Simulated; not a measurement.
# AlSiNH5ClF: results and run times by method

AlSiNH5ClF (SMILES [NH3+][AlH-]([F])[SiH+]Cl) has 10 atoms, and is taken here with a charge of +1 and with spin multiplicity 1. A run at the r²SCAN-D4/def2-SVP level (107 basis functions) took 1.1 s, on 2 threads of an Intel Xeon 6975P-C (Granite Rapids). Every run below took under ten seconds.

Neighbour distances include: Si–Cl 1.98 Å, Al–Si 2.52 Å, Al–F 1.64 Å, Al–N 2.02 Å. Single points, run with an electronic-structure code. Each one ran with 2 threads of an Intel Xeon 6975P-C (Granite Rapids).
- r²SCAN-D4 (def2-SVP, 107 functions; no search from other starts): 1.1 s; energy −1149.00358 hartree, HOMO–LUMO gap 2.85 eV
- HF (STO-3G, 42 functions): 0.16 s; energy −1133.85321 hartree

No cost ratio is given, since the runs differ in settings.

The r²SCAN-D4/def2-SVP run was launched with `dft run input.yaml --threads 2 --pin off --max-ram 4350MiB --events-out events.jsonl --progress --plain --runs-dir runs`.

Each time is the wall time of a single run on a shared host, where other jobs can slow it. The times of the program are those of a development build of December 2026. Unless noted, its times include a search for a lower state from other starts. Results belong to these settings; their convergence is not shown here.
